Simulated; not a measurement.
What PBE and CCSD(T) cost for Si3H10

Si3H10 has 13 atoms, and is taken here as neutral and with spin multiplicity 1. A run at the CCSD(T)/def2-TZVPP level (266 basis functions) needed 84 s, on 4 threads of an Arm Neoverse V1.

Neighbour distances: Si–Si 2.34 Å, Si–H 1.48 to 1.49 Å. No bond of normal length joins Si2H6 and SiH4, which come within 2.98 Å. The geometry need not be a minimum. Single points, computed with an electronic-structure code. Hardware for each run: 4 threads of an Arm Neoverse V1.

Method     Basis                       Energy (hartree)  Correlation energy (hartree)  HOMO–LUMO gap (eV)  Wall time  Notes
LDA        def2-TZVPP (266 functions)  −870.87374        –                             –                   1.1 s
PBE-D4     def2-TZVPP (266 functions)  −874.00496        –                             –                   1.8 s
B97M-V     def2-TZVPP (266 functions)  −874.25701        –                             –                   8.0 s
r²SCAN-D4  def2-TZVPP (266 functions)  −874.38985        –                             –                   3.7 s
HF         STO-3G (37 functions)       −862.60019        –                             –                   0.10 s
B3LYP-D4   def2-TZVPP (266 functions)  −874.57399        –                             –                   2.7 s
PBE0-D4    def2-TZVPP (266 functions)  −874.10407        –                             8.59                3.0 s
ωB97M-V    def2-TZVPP (266 functions)  −874.37124        –                             –                   8.0 s
B2PLYP     def2-TZVPP (266 functions)  −874.09914        –                             –                   4.6 s      15 frozen orbitals
MP2        def2-QZVPP (510 functions)  −873.09069        −0.44157                      –                   22 s       15 frozen orbitals
RPA@PBE    def2-TZVPP (266 functions)  −873.44441        −0.87738                      –                   4.1 s      15 frozen orbitals
CCSD(T)    def2-TZVPP (266 functions)  −873.12788        −0.50637                      –                   84 s       15 frozen orbitals

At the same numerical settings on the same kind of machine, B2PLYP/def2-TZVPP took about 2.6 times as long as PBE-D4/def2-TZVPP, RPA@PBE/def2-TZVPP about 2.3 times and CCSD(T)/def2-TZVPP about 48 times. No ratio to PBE-D4/def2-TZVPP is drawn for MP2/def2-QZVPP, since the runs differ in settings.

The CCSD(T)/def2-TZVPP run was launched with:
    dft run in.yaml --threads 4 --pin off --events-out ev --progress --plain --max-ram 9574MiB

Times are wall-clock times, each measured once on a host shared with other jobs, which makes it rough. The times of the program are those of a development build of December 2026. Unless noted, its times include a search for a lower state from other starts. The results hold for the settings shown, and need not be converged.
